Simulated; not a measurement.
# How long does CCSD(T) take for C3H7FMgO?

C3H7FMgO (SMILES CC(C)[O][Mg][F]) has 13 atoms, and is taken here as neutral and with spin multiplicity 1. A run at the CCSD(T)/def2-TZVPP level (285 basis functions) needed 9.4 min, on 4 threads of an Arm Neoverse V1. Every run below took under ten minutes.

Neighbour distances include: Mg–F 1.75 Å, Mg–O 1.75 Å, C–O 1.38 Å, C–C 1.52 Å. Single points, computed with an electronic-structure code. Each run used 4 threads of an Arm Neoverse V1.

| Method | Basis | Energy (hartree) | Correlation energy (hartree) | HOMO–LUMO gap (eV) | Dipole (D) | Wall time | Notes |
| --- | --- | --- | --- | --- | --- | --- | --- |
| BLYP-D4 | def2-TZVPP (285 functions) | −493.84799 | – | 3.70 | – | 2.8 s |  |
| revPBE-D4 | def2-TZVPP (285 functions) | −493.79122 | – | 3.85 | – | 2.8 s |  |
| B97M-V | def2-TZVPP (285 functions) | −493.80758 | – | 4.23 | – | 13 s |  |
| r²SCAN-D4 | def2-TZVPP (285 functions) | −493.73425 | – | 4.57 | 1.67 | 6.5 s | also forces |
| HSE06-D4 | def2-TZVPP (285 functions) | −493.46480 | – | 5.23 | – | 4.2 s |  |
| PBE0-D4 | def2-TZVPP (285 functions) | −493.48593 | – | 6.00 | – | 3.9 s |  |
| r²SCANh-D4 | def2-TZVPP (285 functions) | −493.71761 | – | 5.35 | – | 7.0 s |  |
| B2PLYP | def2-TZVPP (285 functions) | −493.63432 | – | – | – | 7.5 s | 6 frozen orbitals |
| MP2 | def2-QZVPP (558 functions) | −493.18183 | −1.33693 | – | – | 36 s | 6 frozen orbitals |
| RPA@PBE | def2-TZVPP (285 functions) | −493.67227 | −1.91377 | – | – | 10 s | 6 frozen orbitals |
| CCSD(T) | def2-TZVPP (285 functions) | −493.11413 | −1.29425 | – | – | 9.4 min | 6 frozen orbitals |

On like hardware and at like settings, B2PLYP/def2-TZVPP took about 2.7 times as long as BLYP-D4/def2-TZVPP, RPA@PBE/def2-TZVPP about 3.6 times and CCSD(T)/def2-TZVPP about 200 times. No ratio to BLYP-D4/def2-TZVPP is drawn for r²SCAN-D4/def2-TZVPP or MP2/def2-QZVPP, since the runs differ in settings.

The CCSD(T)/def2-TZVPP run was launched with `dft run in.yaml --threads 4 --pin off --events-out ev --progress --plain --max-ram 11315MiB`.

Times are wall-clock times, each measured once on a host shared with other jobs, which makes it rough. The times of the program are those of a development build of December 2026. Unless noted, its times include a search for a lower state from other starts. Results belong to these settings; their convergence is not shown here.
